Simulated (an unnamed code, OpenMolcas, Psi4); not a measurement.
# How long does CCSD(T) take for SiNH4O2?

SiNH4O2 has 8 atoms, and is taken here with a charge of +1 and with spin multiplicity 1. A run at the CCSD(T)/cc-pVDZ level (80 basis functions) took 16 s in the unnamed code, on 1 thread of an Arm Neoverse V1.

Neighbour distances: Si–O 1.65 Å, Si–N 1.70 Å, O–H 0.96 Å, N–H 1.01 Å. Single points, computed with the unnamed code. Settings: cc-pVDZ (80 functions). Each one ran with 1 thread of an Arm Neoverse V1.

| Method | Energy (hartree) | Correlation energy (hartree) | HOMO–LUMO gap (eV) | Wall time | Notes |
| --- | --- | --- | --- | --- | --- |
| BLYP | −496.85215 | – | 2.55 | 5.7 s |  |
| revPBE | −496.77016 | – | 2.63 | 5.7 s |  |
| r²SCAN | −496.76770 | – | 2.95 | 12 s |  |
| HF | −495.24239 | – | 11.08 | 2.2 s |  |
| B3LYP | −496.90814 | – | 4.19 | 6.9 s |  |
| PBE0 | −496.54600 | – | 4.67 | 6.3 s |  |
| ωB97M-V | −496.80942 | – | 8.99 | 66 s |  |
| B2PLYP | −496.58826 | – | – | 9.9 s | 8 frozen orbitals |
| MP2 | −495.88427 | −0.64188 | – | 2.7 s | 8 frozen orbitals |
| RPA@PBE | −496.18013 | −0.98380 | – | 9.9 s | 8 frozen orbitals |
| CCSD(T) | −495.92269 | −0.68030 | – | 16 s | 8 frozen orbitals |

With matching settings and hardware, B2PLYP took about 1.7 times as long as BLYP, MP2 about 0.47 times and RPA@PBE about 1.7 times. A ratio under one can come from fewer iterations or a quieter host. No ratio to BLYP is drawn for CCSD(T), since the runs differ in settings. MP2 gives 94 % of the correlation energy of CCSD(T).

The geometry is the same as above. Single points, run with Psi4 1.11. Settings: cc-pVDZ (80 functions).

| Method | Energy (hartree) | Correlation energy (hartree) | HOMO–LUMO gap (eV) | Notes |
| --- | --- | --- | --- | --- |
| PBE | −496.52332 | – | 2.61 | also forces |
| M06-L | −496.86900 | – | 3.03 | also forces |
| HF | −495.24239 | – | 11.08 | also forces |
| TPSSh | −496.90626 | – | 3.55 | also forces |
| DSD-PBEP86 | −496.22578 | – | – | 8 frozen orbitals; density fitting for correlation |
| MP2 | −495.88427 | −0.64188 | – | 8 frozen orbitals |
| MP3 | −495.89172 | −0.64933 | – | 8 frozen orbitals |
| CCSD(T) | −495.92269 | −0.68030 | – | 8 frozen orbitals |

MP2 gives 94 % of the correlation energy of CCSD(T).

The geometry is the same as above. Single points, computed with OpenMolcas 26.06. Settings: cc-pVDZ (80 functions). Each one ran with 1 thread of an AMD EPYC 7R43 (Zen 3).

| Method | Energy (hartree) | Correlation energy (hartree) | HOMO–LUMO gap (eV) | Notes |
| --- | --- | --- | --- | --- |
| PBE | −496.52332 | – | 2.61 |  |
| r²SCAN | −496.76769 | – | 2.95 |  |
| HF | −495.24239 | – | 11.08 |  |
| B3LYP | −496.90814 | – | 4.19 |  |
| B2PLYP | −496.58826 | – | – | 8 frozen orbitals |
| MP2 | −495.88427 | −0.64188 | – | 8 frozen orbitals |
| CCSD(T) | −495.92269 | −0.68030 | – | 8 frozen orbitals |

MP2 gives 94 % of the correlation energy of CCSD(T).

The CCSD(T) (unnamed code) run was launched with `dft run in.yaml --threads 1 --pin off --max-ram 3480MiB --events-out events.jsonl --progress --plain --runs-dir runs`.

Times are wall-clock times, each measured once on a host shared with other jobs, which makes it rough. The unnamed code was a development build of December 2026, and later builds may differ in speed. Unless noted, its times include a search for a lower state from other starts. Results belong to these settings; their convergence is not shown here.
